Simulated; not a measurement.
# SnSiN2H7: results and run times by method

SnSiN2H7 (SMILES N[Si](=[NH2+])[SnH3]) has 11 atoms, and is taken here with a charge of +1 and with spin multiplicity 1. A run at the CCSD(T)/def2-SVP level (107 basis functions) needed 8.1 s, on 2 threads of an Intel Xeon 6975P-C (Granite Rapids). Every run below took under ten seconds.

Neighbour distances: Sn–Si 2.61 Å, Si–N 1.67 Å, Sn–H 1.70 Å, N–H 1.02 Å. Single points, computed with an electronic-structure code. Settings: core potential. Each one ran with 2 threads of an Intel Xeon 6975P-C (Granite Rapids).
- MP2 (def2-TZVPP, 252 functions; 11 frozen orbitals): 4.5 s; energy −616.00281 hartree, correlation energy −0.85648 hartree
- CCSD(T) (def2-SVP, 107 functions; 11 frozen orbitals): 8.1 s; energy −615.49695 hartree, correlation energy −0.60416 hartree

No cost ratio is given, since the runs differ in settings.

Another geometry was used too. Neighbour distances: Sn–Si 2.55 Å, Si–N 1.68 Å, Sn–H 1.65 to 1.66 Å, N–H 1.01 Å. Single point, computed with an electronic-structure code. Settings: def2-SVP (107 functions); no search from other starts; core potential. r²SCAN-D4 took 1.0 s on 2 threads of an Intel Xeon 6975P-C (Granite Rapids). Result: energy −617.10716 hartree, HOMO–LUMO gap 5.04 eV.

The CCSD(T)/def2-SVP run was launched with `dft run input.yaml --threads 2 --pin off --max-ram 4350MiB --events-out events.jsonl --progress --plain --runs-dir runs`.

Times are wall-clock times, each measured once on a shared host, where other jobs can slow it. The program was a development build of December 2026, and later builds may differ in speed. Unless noted, its times include a search for a lower state from other starts. The results hold for the settings shown, and need not be converged.
